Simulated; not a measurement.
CH6Al2O: results and run times by method

CH6Al2O has 10 atoms, and is taken here as neutral and with spin multiplicity 1. A run at the CCSD(T)/def2-SVP level (94 basis functions) needed 2.7 s, on 2 threads of an Arm Neoverse V2. Every run below took under ten seconds.

Neighbour distances include: Al–Al 2.76 Å, Al–O 1.79 to 2.00 Å, Al–C 1.91 to 2.02 Å, Al–H 1.58 to 1.60 Å. Single points, run with an electronic-structure code. Each one ran with 2 threads of an Arm Neoverse V2.

Method   Basis                       Energy (hartree)  Correlation energy (hartree)  HOMO–LUMO gap (eV)  Dipole (D)  Wall time  Notes
PBE0     def2-TZVPD (217 functions)  −601.56007        –                             5.67                3.79        7.2 s      also forces
MP2      def2-TZVPP (230 functions)  −600.77722        −0.58648                      –                   –           3.3 s      12 frozen orbitals
CCSD(T)  def2-SVP (94 functions)     −600.40663        −0.52237                      –                   –           2.7 s      12 frozen orbitals

No ratio to PBE0/def2-TZVPD is drawn for MP2/def2-TZVPP or CCSD(T)/def2-SVP, since the runs differ in settings.

Another geometry was used too. Neighbour distances include: Al–Al 2.70 Å, Al–O 1.76 to 1.97 Å, Al–C 1.97 to 2.07 Å, Al–H 1.54 to 1.56 Å. Single point, computed with an electronic-structure code. Settings: def2-SVP (94 functions); no search from other starts. r²SCAN-D4 took 1.4 s on 2 threads of an Arm Neoverse V2. Result: energy −601.49429 hartree.

The CCSD(T)/def2-SVP run was launched with:
    dft run input.yaml --threads 2 --pin off --max-ram 4350MiB --events-out events.jsonl --progress --plain --runs-dir runs

Each time is the wall time of a single run on a host shared with other jobs, which makes it rough. The program was a development build of December 2026, and later builds may differ in speed. Unless noted, its times include a search for a lower state from other starts. The results hold for the settings shown, and need not be converged.
